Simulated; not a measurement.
# Sn21AsH28 at 4 levels of theory: results, times and hardware

Sn21AsH28 has 50 atoms, and is taken here with a charge of +1 and with spin multiplicity 1. A run at the MP2/def2-SVP level (718 basis functions) took 13 s, on one NVIDIA H100 GPU and 11 threads of an AMD EPYC 7R13 (Zen 3), building on an earlier run. Every run below took under a minute.

Neighbour distances: Sn–Sn 2.80 to 2.82 Å, Sn–As 2.66 to 2.67 Å, Sn–H 1.72 to 1.73 Å. Single points, computed with an electronic-structure code. Settings: no search from other starts; core potential; started from an earlier run. Each run used one NVIDIA H100 GPU and 11 threads of an AMD EPYC 7R13 (Zen 3).
- PBE-D4 (def2-TZVP, 1266 functions; density fitting): 6.5 s; energy −6753.07804 hartree, HOMO–LUMO gap 2.74 eV
- r²SCAN-D4 (def2-TZVP, 1266 functions; density fitting): 7.5 s; energy −6755.13213 hartree, HOMO–LUMO gap 3.07 eV
- PBE0-D4 (def2-TZVP, 1266 functions; density fitting; also forces): 14 s; energy −6753.38168 hartree, HOMO–LUMO gap 4.17 eV
- MP2 (def2-SVP, 718 functions; 93 frozen orbitals): 13 s; energy −6733.32392 hartree, correlation energy −2.57822 hartree

No ratio to PBE-D4/def2-TZVP is drawn for r²SCAN-D4/def2-TZVP, PBE0-D4/def2-TZVP or MP2/def2-SVP, because of different settings or a start from an earlier run.

The MP2/def2-SVP run was launched with `dft run in.yaml --threads 11 --pin off --events-out ev --progress --plain --max-ram 120832MiB --backend cuda --devices 0, --max-vram 75GiB`.

Each time is the wall time of a single run on a shared host, where other jobs can slow it. The program was a development build of December 2026, and later builds may differ in speed. The results hold for the settings shown, and need not be converged.
